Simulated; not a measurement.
Timings for BSiH3Cl: PBE, CCSD(T) and more

BSiH3Cl (SMILES B[SiH+]Cl) has 6 atoms, and is taken here with a charge of +1 and with spin multiplicity 1. A run at the CCSD(T)/def2-TZVPP level (157 basis functions) finished in 42 s, on 2 threads of an AMD EPYC 7R43 (Zen 3).

Neighbour distances: Si–Cl 1.97 Å, B–Si 2.01 Å, Si–H 1.48 Å, B–H 1.19 Å. Single points, computed with an electronic-structure code. Settings: def2-TZVPP (157 functions). Hardware for each run: 2 threads of an AMD EPYC 7R43 (Zen 3).

Method     Energy (hartree)  Correlation energy (hartree)  HOMO–LUMO gap (eV)  Wall time  Notes
PBE-D4     −775.67725        –                             –                   3.8 s
r²SCAN-D4  −775.98211        –                             –                   8.0 s
B3LYP-D4   −776.11042        –                             –                   7.0 s
PBE0-D4    −775.74976        –                             5.93                6.0 s
ωB97M-V    −775.99805        –                             –                   13 s
CCSD(T)    −775.05235        −0.43642                      –                   42 s       11 frozen orbitals

With matching settings and hardware, r²SCAN-D4 took about 2.1 times as long as PBE-D4, ωB97M-V about 3.4 times and CCSD(T) about 11 times.

The CCSD(T) run was launched with:
    dft run in.yaml --threads 2 --pin off --events-out ev --progress --plain --max-ram 4352MiB

Times are wall-clock times, each measured once on a host shared with other jobs, which makes it rough. The times of the program are those of a development build of December 2026. Unless noted, its times include a search for a lower state from other starts. The results hold for the settings shown, and need not be converged.
